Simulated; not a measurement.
# Timings for C3H9HoN6: PBE, RPA@PBE and more

C3H9HoN6 has 19 atoms, and is taken here as neutral and with spin multiplicity 5, which need not be its ground state. A run at the RPA@PBE/def2-SVP level (249 basis functions) finished in 61 s, on 4 threads of an Arm Neoverse V2, building on an earlier run.

Neighbour distances include: Ho–N 2.35 Å, Ho–C 2.74 Å, C–N 1.32 Å, N–H 1.01 Å. Single points, run with an electronic-structure code. Settings: unrestricted; core potential. Hardware for each run: 4 threads of an Arm Neoverse V2.

| Method | Basis | Energy (hartree) | Correlation energy (hartree) | Dipole (D) | Wall time | Notes |
| --- | --- | --- | --- | --- | --- | --- |
| PBE-D4 | def2-SVP (249 functions) | −1396.05608 | – | – | 45 s | no search from other starts; started from an earlier run |
| r²SCAN-D4 | def2-TZVP (426 functions) | −1396.48319 | – | 0.09 | 9.7 min | no search from other starts; started from an earlier run; also forces |
| B3LYP-D4 | def2-TZVP (426 functions) | −1397.06582 | – | – | 4.0 min | no search from other starts; started from an earlier run |
| PBE0-D4 | def2-SVP (249 functions) | −1395.87965 | – | – | 3.2 min | no search from other starts; started from an earlier run |
| PBE0-DH | def2-mTZVP (267 functions) | −1395.97384 | – | – | 5.4 min | 13 frozen orbitals |
| MP2 | def2-SVP (249 functions) | −1393.41206 | −2.40056 | – | 42 s | 13 frozen orbitals; no search from other starts; started from an earlier run |
| RPA@PBE | def2-SVP (249 functions) | −1394.29368 | −3.47949 | – | 61 s | 13 frozen orbitals; no search from other starts; started from an earlier run |

No ratio to PBE-D4/def2-SVP is drawn for the higher levels, because of different settings or a start from an earlier run.

The RPA@PBE/def2-SVP run was launched with `dft run in.yaml --threads 4 --pin off --events-out ev --progress --plain --max-ram 6963MiB`.

Times are wall-clock times, each measured once on a shared host, where other jobs can slow it. The times of the program are those of a development build of December 2026. Unless noted, its times include a search for a lower state from other starts. The results hold for the settings shown, and need not be converged.
